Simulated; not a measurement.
# What PBE and PBE-QIDH cost for C10H24HfN4

C10H24HfN4 has 39 atoms, and is taken here with a charge of +1 and with spin multiplicity 2. A run at the PBE-QIDH/def2-SVP level (348 basis functions) took 8.5 s, on one NVIDIA H100 GPU and 2 threads of an AMD EPYC 7R13 (Zen 3). Every run below took under a minute.

Neighbour distances include: Hf–N 2.25 to 2.31 Å, Hf–C 2.25 to 2.72 Å, C–N 1.33 to 1.44 Å, C–C 1.51 Å. Single points, computed with an electronic-structure code. Settings: unrestricted; core potential. Each run used one NVIDIA H100 GPU and 2 threads of an AMD EPYC 7R13 (Zen 3).

| Method | Basis | Energy (hartree) | Wall time | Notes |
| --- | --- | --- | --- | --- |
| PBE-D4 | def2-TZVP (618 functions) | −661.87206 | 8.0 s | no search from other starts; density fitting; started from an earlier run |
| PBE0-D4 | def2-TZVP (618 functions) | −661.88640 | 8.0 s | no search from other starts; density fitting |
| ωB97M-V | def2-TZVP (618 functions) | −662.22298 | 19 s | no search from other starts; density fitting; started from an earlier run |
| PBE-QIDH | def2-SVP (348 functions) | −660.79889 | 8.5 s | 14 frozen orbitals |

No ratio to PBE-D4/def2-TZVP is drawn for PBE0-D4/def2-TZVP, ωB97M-V/def2-TZVP or PBE-QIDH/def2-SVP, because of different settings or a start from an earlier run.

The PBE-QIDH/def2-SVP run was launched with `dft run in.yaml --threads 2 --pin off --events-out ev --progress --plain --max-ram 20480MiB --backend cuda --devices 0, --max-vram 18GiB`.

Each time is the wall time of a single run on a host shared with other jobs, which makes it rough. Other jobs may have used the GPU too. The times of the program are those of a development build of December 2026. Unless noted, its times include a search for a lower state from other starts. Results belong to these settings; their convergence is not shown here.
